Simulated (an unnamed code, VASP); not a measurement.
# The cost of calculations on GeSi11N15

The system is a supercell of composition GeSi11N15. A run at the HSE06 level (27 atoms, 1×1×1 shifted k mesh) needed 20 s in the unnamed code, on 8 threads of an Intel Xeon Platinum 8259CL (Cascade Lake).

Cell: 27 atoms, edges of 7.663, 7.663 and 5.852 Å, angles of 90°, 90° and 120°, 11.02 Å³ per atom. Single points with forces, run with the unnamed code. Settings: a 1×1×1 shifted k mesh; spin-polarised; total moment held. Each run used 8 threads of an Intel Xeon Platinum 8259CL (Cascade Lake).

| Method | Basis | Gap (eV) | Largest force (eV/Å) | Net moment (μB) | Wall time |
| --- | --- | --- | --- | --- | --- |
| LDA | PAW (an earlier set), 420 eV | 0.49 | 0.437 | 1.00 | 2.0 s |
| PBEsol | PAW (an earlier set), 420 eV | 0.65 | 0.165 | 1.00 | 2.0 s |
| r²SCAN | PAW (an earlier set), 500 eV | 1.26 | 0.366 | 1.00 | 5.7 s |
| HSE06 | PAW (an earlier set), 420 eV | 1.79 | 0.443 | 1.00 | 20 s |

No ratio to LDA is drawn for r²SCAN or HSE06, because of different settings or searches for a lower state. The gap is 1.30 eV wider with HSE06 than with LDA. At one k point in this cell, the results of HSE06 may be off.

Cell: 27 atoms, edges of 7.663, 7.663 and 5.852 Å, angles of 90°, 90° and 120°, 11.02 Å³ per atom. Its atoms' positions may differ from those above. Single point with forces, stress, populations and fields on a grid, run with VASP 6.6.1. Settings: plane waves to 580 eV with PAW (Ge_d, N, Si); a 1×1×1 k mesh; spin-polarised; total moment held; r²SCANh (PRECFOCK = Fast). Result: pressure −3.9 GPa, largest force 0.447 eV/Å, net moment 1.00 μB.

The HSE06 run was launched with `dft run input.yaml --threads 8 --pin off --max-ram 18841MiB --backend cpu --events-out ev --progress --plain --runs-dir out`.

Each time is the wall time of a single run on a host shared with other jobs, which makes it rough. The times of the unnamed code are those of a development build of December 2026. With spin, its times can include a search for a lower state. Gaps lie between the cell's highest filled and lowest empty level on the k mesh. The 1×1×1 mesh is coarse, and a denser one would cost more. Results belong to these settings; their convergence is not shown here.
